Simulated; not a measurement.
# What PBE and CCSD(T) cost for CH6ClNSi

CH6ClNSi has 10 atoms, and is taken here as neutral and with spin multiplicity 1. A run at the CCSD(T)/def2-TZVPP level (230 basis functions) needed 20 s, on 4 threads of an Intel Xeon 6975P-C (Granite Rapids). Every run below took under a minute.

Neighbour distances include: Si–Cl 2.07 Å, Si–N 1.70 Å, C–N 1.45 Å, Si–H 1.48 Å. The geometry need not be a minimum. Single points, run with an electronic-structure code. Hardware for each run: 4 threads of an Intel Xeon 6975P-C (Granite Rapids).

| Method | Basis | Energy (hartree) | Correlation energy (hartree) | HOMO–LUMO gap (eV) | Wall time | Notes |
| --- | --- | --- | --- | --- | --- | --- |
| BLYP-D4 | def2-TZVPP (230 functions) | −846.25583 | – | – | 0.95 s |  |
| PBE-D4 | def2-TZVPP (230 functions) | −845.83270 | – | – | 1.0 s |  |
| B97M-V | def2-TZVPP (230 functions) | −846.09213 | – | – | 3.1 s |  |
| r²SCAN-D4 | def2-TZVPP (230 functions) | −846.18223 | – | – | 1.7 s |  |
| HF | STO-3G (34 functions) | −834.89473 | – | – | 0.10 s |  |
| B3LYP-D4 | def2-TZVPP (230 functions) | −846.34931 | – | – | 1.2 s |  |
| PBE0-D4 | def2-TZVPP (230 functions) | −845.91225 | – | 7.88 | 1.4 s |  |
| ωB97M-V | def2-TZVPP (230 functions) | −846.20073 | – | – | 3.1 s |  |
| PBE-QIDH | def2-TZVPP (230 functions) | −845.72807 | – | – | 2.4 s | 12 frozen orbitals |
| MP2 | def2-QZVPP (434 functions) | −845.16875 | −0.75828 | – | 9.0 s | 12 frozen orbitals |
| RPA@PBE | def2-TZVPP (230 functions) | −845.52450 | −1.18975 | – | 2.2 s | 12 frozen orbitals |
| CCSD(T) | def2-TZVPP (230 functions) | −845.16470 | −0.78124 | – | 20 s | 12 frozen orbitals |

On like hardware and at like settings, PBE-QIDH/def2-TZVPP took about 2.4 times as long as PBE-D4/def2-TZVPP, RPA@PBE/def2-TZVPP about 2.2 times and CCSD(T)/def2-TZVPP about 20 times. No ratio to PBE-D4/def2-TZVPP is drawn for MP2/def2-QZVPP, since the runs differ in settings.

The CCSD(T)/def2-TZVPP run was launched with `dft run in.yaml --threads 4 --pin off --events-out ev --progress --plain --max-ram 9574MiB`.

Each time is the wall time of a single run on a host shared with other jobs, which makes it rough. The program was a development build of December 2026, and later builds may differ in speed. Unless noted, its times include a search for a lower state from other starts. Results belong to these settings; their convergence is not shown here.
